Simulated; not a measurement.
The cost of calculations on C4H4F4

C4H4F4 (SMILES FC1(F)CCC1(F)F) has 12 atoms, and is taken here as neutral and with spin multiplicity 1. A run at the CCSD(T)/def2-SVP level (132 basis functions) needed 34 s, on 4 threads of an Arm Neoverse V2. Every run below took under a minute.

Neighbour distances: C–F 1.34 to 1.35 Å, C–C 1.53 to 1.55 Å, C–H 1.09 Å. Single points, computed with an electronic-structure code. Each one ran with 4 threads of an Arm Neoverse V2.

Method     Basis                       Energy (hartree)  Correlation energy (hartree)  HOMO–LUMO gap (eV)  Dipole (D)  Wall time  Notes
LDA        def2-TZVPP (304 functions)  −550.48506        –                             7.31                –           2.0 s
BLYP-D4    def2-TZVPP (304 functions)  −554.33724        –                             7.45                –           3.5 s
B97M-V     def2-TZVPP (304 functions)  −554.28404        –                             8.23                –           16 s
r²SCAN-D4  def2-TZVPP (304 functions)  −554.17314        –                             8.13                3.02        8.0 s      also forces
HSE06-D4   def2-TZVPP (304 functions)  −553.84552        –                             9.33                –           6.0 s
PBE0-D4    def2-TZVPP (304 functions)  −553.87052        –                             10.12               –           5.5 s
ωB97X-V    def2-TZVPP (304 functions)  −554.25256        –                             14.79               –           13 s
B2PLYP     def2-TZVPP (304 functions)  −554.07051        –                             –                   –           12 s       8 frozen orbitals
MP2        def2-TZVPP (304 functions)  −553.40394        −1.63576                      –                   –           7.5 s      8 frozen orbitals
RPA@PBE    def2-TZVPP (304 functions)  −554.17778        −2.50490                      –                   –           12 s       8 frozen orbitals
CCSD(T)    def2-SVP (132 functions)    −552.43093        −1.33604                      –                   –           34 s       8 frozen orbitals

On like hardware and at like settings, B2PLYP/def2-TZVPP took about 5.9 times as long as LDA/def2-TZVPP, MP2/def2-TZVPP about 3.8 times and RPA@PBE/def2-TZVPP about 5.9 times. No ratio to LDA/def2-TZVPP is drawn for r²SCAN-D4/def2-TZVPP or CCSD(T)/def2-SVP, since the runs differ in settings.

The CCSD(T)/def2-SVP run was launched with:
    dft run in.yaml --threads 4 --pin off --events-out ev --progress --plain --max-ram 11315MiB

Times are wall-clock times, each measured once on a host shared with other jobs, which makes it rough. The program was a development build of December 2026, and later builds may differ in speed. Unless noted, its times include a search for a lower state from other starts. The results hold for the settings shown, and need not be converged.
